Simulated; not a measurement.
# C2H9Si2 at 2 levels of theory: results, times and hardware

C2H9Si2 (SMILES C[SiH2]C[SiH2+]) has 13 atoms, and is taken here with a charge of +1 and with spin multiplicity 1. A run at the r²SCAN-D4/def2-SVP level (109 basis functions) needed 1.6 s, on 2 threads of an AMD EPYC 7R43 (Zen 3). Every run below took under ten seconds.

Neighbour distances: Si–C 1.84 to 2.01 Å, Si–H 1.46 Å, C–H 1.09 Å. Single points, run with an electronic-structure code. Hardware for each run: 2 threads of an AMD EPYC 7R43 (Zen 3).
- r²SCAN-D4 (def2-SVP, 109 functions; no search from other starts): 1.6 s; energy −659.96402 hartree
- HF (STO-3G, 37 functions): 0.22 s; energy −651.08620 hartree

No cost ratio is given, since the runs differ in settings.

The r²SCAN-D4/def2-SVP run was launched with `dft run input.yaml --threads 2 --pin off --max-ram 4350MiB --events-out events.jsonl --progress --plain --runs-dir runs`.

Times are wall-clock times, each measured once on a shared host, where other jobs can slow it. The program was a development build of December 2026, and later builds may differ in speed. Unless noted, its times include a search for a lower state from other starts. Results belong to these settings; their convergence is not shown here.
